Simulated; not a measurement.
# What PBE and CCSD(T) cost for B2H2O2

B2H2O2 has 6 atoms, and is taken here as neutral and with spin multiplicity 1. A run at the CCSD(T)/def2-TZVPP level (152 basis functions) needed 22 s, on 2 threads of an Arm Neoverse V2. Every run below took under a minute.

Neighbour distances: B–O 1.21 to 1.53 Å, B–B 1.70 Å, O–H 0.96 to 0.98 Å. Single points, computed with an electronic-structure code. Settings: def2-TZVPP (152 functions). Each one ran with 2 threads of an Arm Neoverse V2.

| Method | Energy (hartree) | Correlation energy (hartree) | HOMO–LUMO gap (eV) | Wall time | Notes |
| --- | --- | --- | --- | --- | --- |
| PBE-D4 | −201.11283 | – | – | 1.4 s |  |
| r²SCAN-D4 | −201.23593 | – | – | 3.1 s |  |
| B3LYP-D4 | −201.36371 | – | – | 1.5 s |  |
| PBE0-D4 | −201.11336 | – | 3.09 | 1.5 s |  |
| ωB97M-V | −201.28574 | – | – | 4.9 s |  |
| CCSD(T) | −200.95782 | −0.70121 | – | 22 s | 4 frozen orbitals |

On like hardware and at like settings, r²SCAN-D4 took about 2.1 times as long as PBE-D4, ωB97M-V about 3.4 times and CCSD(T) about 15 times.

The CCSD(T) run was launched with `dft run in.yaml --threads 2 --pin off --events-out ev --progress --plain --max-ram 4352MiB`.

Each time is the wall time of a single run on a host shared with other jobs, which makes it rough. The times of the program are those of a development build of December 2026. Unless noted, its times include a search for a lower state from other starts. The results hold for the settings shown, and need not be converged.
